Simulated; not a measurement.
# How long does CCSD(T) take for C4H7ClOSi2?

C4H7ClOSi2 (SMILES C#C[SiH](C=C)O[SiH2]Cl) has 15 atoms, and is taken here as neutral and with spin multiplicity 1. A run at the CCSD(T)/def2-SVP level (159 basis functions) took 50 s, on 4 threads of an Arm Neoverse V1. Every run below took under a minute.

Neighbour distances include: Si–Cl 2.07 Å, Si–O 1.65 to 1.67 Å, Si–C 1.84 to 1.86 Å, C–C 1.22 to 1.34 Å. Single points, computed with an electronic-structure code. Each one ran with 4 threads of an Arm Neoverse V1.

| Method | Basis | Energy (hartree) | Correlation energy (hartree) | Wall time | Notes |
| --- | --- | --- | --- | --- | --- |
| MP2 | def2-TZVPP (379 functions) | −1269.27297 | −1.27595 | 22 s | 20 frozen orbitals |
| CCSD(T) | def2-SVP (159 functions) | −1268.47239 | −1.11822 | 50 s | 20 frozen orbitals |

No ratio is drawn from the two times, since the runs differ in settings.

Another geometry was used too. Neighbour distances include: Si–Cl 2.01 Å, Si–O 1.61 to 1.64 Å, Si–C 1.85 to 1.88 Å, C–C 1.20 to 1.32 Å. Single point, computed with an electronic-structure code. Settings: def2-SVP (159 functions); no search from other starts. r²SCAN-D4 took 2.7 s on 4 threads of an Arm Neoverse V1. Result: energy −1270.38133 hartree.

The CCSD(T)/def2-SVP run was launched with `dft run input.yaml --threads 4 --pin off --max-ram 7830MiB --events-out events.jsonl --progress --plain --runs-dir runs`.

Times are wall-clock times, each measured once on a shared host, where other jobs can slow it. The times of the program are those of a development build of December 2026. Unless noted, its times include a search for a lower state from other starts. Results belong to these settings; their convergence is not shown here.
